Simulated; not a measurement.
# Timings for In2Se3: PBE, RPA@PBE and more

In2Se3 has 5 atoms, and is taken here with a charge of −1 and with spin multiplicity 2. A run at the RPA@PBE/def2-TZVPD level (283 basis functions) needed 34 s, on 4 threads of an Arm Neoverse V2, building on an earlier run.

Neighbour distances: In–Se 2.80 to 3.04 Å, Se–Se 2.38 Å. Single points, computed with an electronic-structure code. Settings: def2-TZVPD (283 functions); unrestricted; no search from other starts; core potential; started from an earlier run. Each one ran with 4 threads of an Arm Neoverse V2.

| Method | Energy (hartree) | Correlation energy (hartree) | Wall time | Notes |
| --- | --- | --- | --- | --- |
| PBE-D4 | −7584.14218 | – | 17 s | also forces |
| revPBE-D4 | −7584.72360 | – | 14 s |  |
| r²SCAN-D4 | −7585.30473 | – | 34 s |  |
| HF | −7578.17632 | – | 35 s |  |
| PBE0-D4 | −7584.35037 | – | 31 s |  |
| PBE-QIDH | −7582.96890 | – | 57 s | 35 frozen orbitals |
| MP2 | −7579.54238 | −1.36606 | 45 s | 35 frozen orbitals |
| RPA@PBE | −7580.03447 | −1.96274 | 34 s | 35 frozen orbitals |

No ratio to PBE-D4 is drawn for the higher levels, since the runs differ in settings.

The RPA@PBE run was launched with `dft run in.yaml --threads 4 --pin off --events-out ev --progress --plain --max-ram 4787MiB`.

Times are wall-clock times, each measured once on a shared host, where other jobs can slow it. The times of the program are those of a development build of December 2026. Results belong to these settings; their convergence is not shown here.
